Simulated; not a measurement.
# What r²SCAN and CCSD(T) cost for C4H6B2S

C4H6B2S (SMILES BC1=CB(S)C=C1) has 13 atoms, and is taken here as neutral and with spin multiplicity 1. A run at the CCSD(T)/def2-SVP level (132 basis functions) finished in 74 s, on 2 threads of an AMD EPYC (Zen 3). Every run below took under five minutes.

Neighbour distances include: B–S 1.78 Å, C–C 1.35 to 1.52 Å, B–C 1.54 to 1.60 Å, S–H 1.35 Å. Single points, run with an electronic-structure code. Each run used 2 threads of an AMD EPYC (Zen 3).

| Method | Basis | Energy (hartree) | Correlation energy (hartree) | Wall time | Notes |
| --- | --- | --- | --- | --- | --- |
| MP2 | def2-TZVPP (312 functions) | −602.91237 | −0.98637 | 40 s | 11 frozen orbitals |
| CCSD(T) | def2-SVP (132 functions) | −602.47337 | −0.90376 | 74 s | 11 frozen orbitals |

No cost ratio is given, since the runs differ in settings.

Another geometry was used too. Neighbour distances include: B–S 1.76 Å, C–C 1.34 to 1.49 Å, B–C 1.54 to 1.57 Å, S–H 1.33 Å. Single point, computed with an electronic-structure code. Settings: def2-SVP (132 functions); no search from other starts. r²SCAN-D4 took 6.3 s on 2 threads of an AMD EPYC (Zen 3). Result: energy −603.46146 hartree, HOMO–LUMO gap 2.02 eV.

The CCSD(T)/def2-SVP run was launched with `dft run input.yaml --threads 2 --pin off --max-ram 5220MiB --events-out events.jsonl --progress --plain --runs-dir runs`.

Each time is the wall time of a single run on a shared host, where other jobs can slow it. The times of the program are those of a development build of December 2026. Unless noted, its times include a search for a lower state from other starts. Results belong to these settings; their convergence is not shown here.
